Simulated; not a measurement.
# C10H8I2N2Ni at 8 levels of theory: results, times and hardware

C10H8I2N2Ni has 23 atoms, and is taken here as neutral and with spin multiplicity 1. A run at the CCSD(T)/def2-SVP level (291 basis functions) took 73 s, on one NVIDIA H100 GPU and 2 threads of an AMD EPYC 7R13 (Zen 3), building on an earlier run. Every run below took under five minutes.

Neighbour distances include: Ni–I 2.51 Å, Ni–N 1.91 Å, C–N 1.35 to 1.37 Å, C–C 1.40 to 1.46 Å. Single points, computed with an electronic-structure code. Settings: no search from other starts. Each run used one NVIDIA H100 GPU and 2 threads of an AMD EPYC 7R13 (Zen 3).

| Method | Basis | Energy (hartree) | Correlation energy (hartree) | HOMO–LUMO gap (eV) | Dipole (D) | Wall time | Notes |
| --- | --- | --- | --- | --- | --- | --- | --- |
| PBE-D4 | def2-SVP (291 functions) | −2597.88328 | – | 0.96 | – | 4.5 s | core potential; started from an earlier run |
| r²SCAN-D4 | def2-TZVP (565 functions) | −2599.42893 | – | 1.30 | 11.30 | 10 s | density fitting; core potential; started from an earlier run; also forces |
| HF | STO-3G (140 functions) | −15677.66001 | – | 6.63 | – | 5.0 s |  |
| PBE0-D4 | def2-TZVP (565 functions) | −2598.68411 | – | 2.42 | 12.81 | 9.5 s | density fitting; core potential; started from an earlier run; also forces |
| ωB97M-V | def2-TZVP (565 functions) | −2599.15055 | – | 6.15 | – | 13 s | density fitting; core potential; started from an earlier run |
| MP2 | def2-TZVP (565 functions) | −2596.21260 | −3.56916 | – | – | 18 s | 25 frozen orbitals; core potential; started from an earlier run |
| RPA@PBE | def2-TZVP (565 functions) | −2597.54327 | −5.20671 | – | – | 12 s | 25 frozen orbitals; core potential; started from an earlier run |
| CCSD(T) | def2-SVP (291 functions) | −2594.32251 | −2.42791 | – | – | 73 s | 25 frozen orbitals; core potential; started from an earlier run |

No ratio to PBE-D4/def2-SVP is drawn for the higher levels, because of different settings or a start from an earlier run.

The CCSD(T)/def2-SVP run was launched with `dft run in.yaml --threads 2 --pin off --events-out ev --progress --plain --max-ram 22528MiB --backend cuda --devices 0, --max-vram 18GiB`.

Each time is the wall time of a single run on a shared host, where other jobs can slow it. Other jobs may have used the GPU too. The program was a development build of December 2026, and later builds may differ in speed. The results hold for the settings shown, and need not be converged.
